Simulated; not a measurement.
# NaAlSi2H3Br at 2 levels of theory: results, times and hardware

NaAlSi2H3Br has 8 atoms, and is taken here as neutral and with spin multiplicity 1. A run at the r²SCAN-D4/def2-SVP level (116 basis functions) took 3.9 s, on 2 threads of an Arm Neoverse V1. Every run below took under ten seconds.

Neighbour distances include: Al–Br 2.26 Å, Si–Si 2.38 Å, Al–Si 2.39 to 2.52 Å, Na–Si 3.10 Å. Single points, computed with an electronic-structure code. Each run used 2 threads of an Arm Neoverse V1.

| Method | Basis | Energy (hartree) | Wall time | Notes |
| --- | --- | --- | --- | --- |
| r²SCAN-D4 | def2-SVP (116 functions) | −3558.84798 | 3.9 s | no search from other starts |
| HF | STO-3G (57 functions) | −3516.29655 | 0.36 s |  |

No cost ratio is given, since the runs differ in settings.

The r²SCAN-D4/def2-SVP run was launched with `dft run input.yaml --threads 2 --pin off --max-ram 4350MiB --events-out events.jsonl --progress --plain --runs-dir runs`.

Each time is the wall time of a single run on a shared host, where other jobs can slow it. The times of the program are those of a development build of December 2026. Unless noted, its times include a search for a lower state from other starts. The results hold for the settings shown, and need not be converged.
